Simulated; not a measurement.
# CHN2: results and run times by method

CHN2 has 4 atoms, and is taken here with a charge of +1 and with spin multiplicity 5, which need not be its ground state. A run at the CCSDT(Q)/cc-pVDZ level (47 basis functions) needed 3.1 min, on 1 thread of an AMD EPYC. Every run below took under five minutes.

Neighbour distances: N–N 1.32 Å, C–N 1.32 Å, N–H 1.03 Å. Single points, run with an electronic-structure code. Each run used 1 thread of an AMD EPYC.

| Method | Basis | Energy (hartree) | Correlation energy (hartree) | Wall time | Notes |
| --- | --- | --- | --- | --- | --- |
| PBE | cc-pVDZ (47 functions) | −147.39365 | – | 2.7 s | unrestricted |
| r²SCAN | cc-pVDZ (47 functions) | −147.50080 | – | 5.5 s | unrestricted |
| HF | cc-pVDZ (47 functions) | −146.84233 | – | 1.7 s | unrestricted |
| B3LYP | cc-pVDZ (47 functions) | −147.55663 | – | 3.2 s | unrestricted |
| PBE0 | cc-pVDZ (47 functions) | −147.39874 | – | 4.0 s | unrestricted |
| ωB97M-V | cc-pVDZ (47 functions) | −147.50858 | – | 11 s | unrestricted |
| B2PLYP | cc-pVDZ (47 functions) | −147.41967 | – | 4.4 s | 3 frozen orbitals; unrestricted |
| MP2 | STO-3G (16 functions) | −145.10392 | −0.11410 | 0.94 s | 3 frozen orbitals; restricted open-shell |
| RPA@PBE | cc-pVDZ (47 functions) | −147.34852 | −0.55252 | 6.5 s | 3 frozen orbitals; unrestricted |
| BCCD | cc-pVDZ (47 functions) | −147.17967 | −0.33734 | 9.0 s | 3 frozen orbitals; unrestricted |
| CCSD(T) | cc-pVDZ (47 functions) | −147.19240 | −0.35007 | 9.5 s | 3 frozen orbitals; unrestricted |
| CCSDT(Q) | cc-pVDZ (47 functions) | −147.19533 | −0.35299 | 3.1 min | 3 frozen orbitals; unrestricted |

No ratio to PBE/cc-pVDZ is drawn for the higher levels, because of different settings or searches for a lower state. ⟨S²⟩ of the unrestricted determinant reaches 6.33, against 6.00 for a pure spin state. CCSDT(Q)/cc-pVDZ lies 2.93 millihartree below CCSD(T)/cc-pVDZ. A busy host probably lengthened the runs of RPA@PBE/cc-pVDZ and CCSD(T)/cc-pVDZ.

The CCSDT(Q)/cc-pVDZ run was launched with `dft run in.yaml --threads 1 --pin off --events-out ev --progress --plain --max-ram 2393MiB`.

Times are wall-clock times, each measured once on a host shared with other jobs, which makes it rough. The program was a development build of December 2026, and later builds may differ in speed. Unless noted, its times include a search for a lower state from other starts. The results hold for the settings shown, and need not be converged.
